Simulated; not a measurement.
C3H10GeSi at 2 levels of theory: results, times and hardware

C3H10GeSi (SMILES [SiH3]C1[CH2][GeH2][CH2]1) has 15 atoms, and is taken here as neutral and with spin multiplicity 1. A run at the r²SCAN-D4/def2-SVP level (142 basis functions) needed 2.5 s, on 4 threads of an Arm Neoverse V1. Every run below took under ten seconds.

Neighbour distances include: Ge–C 1.99 Å, Si–C 1.90 Å, C–C 1.54 Å, Ge–H 1.51 to 1.52 Å. Single points, run with an electronic-structure code. Each run used 4 threads of an Arm Neoverse V1.

Method     Basis                     Energy (hartree)  Wall time  Notes
r²SCAN-D4  def2-SVP (142 functions)  −2486.24485       2.5 s      no search from other starts
HF         STO-3G (52 functions)     −2455.41405       0.30 s

No cost ratio is given, since the runs differ in settings.

The r²SCAN-D4/def2-SVP run was launched with:
    dft run input.yaml --threads 4 --pin off --max-ram 7830MiB --events-out events.jsonl --progress --plain --runs-dir runs

Times are wall-clock times, each measured once on a shared host, where other jobs can slow it. The times of the program are those of a development build of December 2026. Unless noted, its times include a search for a lower state from other starts. The results hold for the settings shown, and need not be converged.
